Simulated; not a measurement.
# What PBE and PBE0 cost for B4P5H16

B4P5H16 has 25 atoms, and is taken here with a charge of +1 and with spin multiplicity 3, which need not be its ground state. A run at the PBE0-D4/def2-TZVP level (405 basis functions) finished in 62 s, on 4 threads of an Intel Xeon Platinum 8259CL (Cascade Lake). Every run below took under five minutes.

Neighbour distances: B–P 1.94 to 1.96 Å, P–H 1.41 to 1.42 Å, B–H 1.21 Å. Single points, run with an electronic-structure code. Settings: def2-TZVP (405 functions); unrestricted; no search from other starts. Each run used 4 threads of an Intel Xeon Platinum 8259CL (Cascade Lake).
- PBE-D4 (started from an earlier run): 50 s; energy −1814.60465 hartree
- PBE0-D4: 62 s; energy −1814.77728 hartree

No cost ratio is given, since the runs differ in settings.

The PBE0-D4 run was launched with `dft run in.yaml --threads 4 --pin off --events-out ev --progress --plain --max-ram 6963MiB`.

Times are wall-clock times, each measured once on a shared host, where other jobs can slow it. The program was a development build of December 2026, and later builds may differ in speed. Results belong to these settings; their convergence is not shown here.
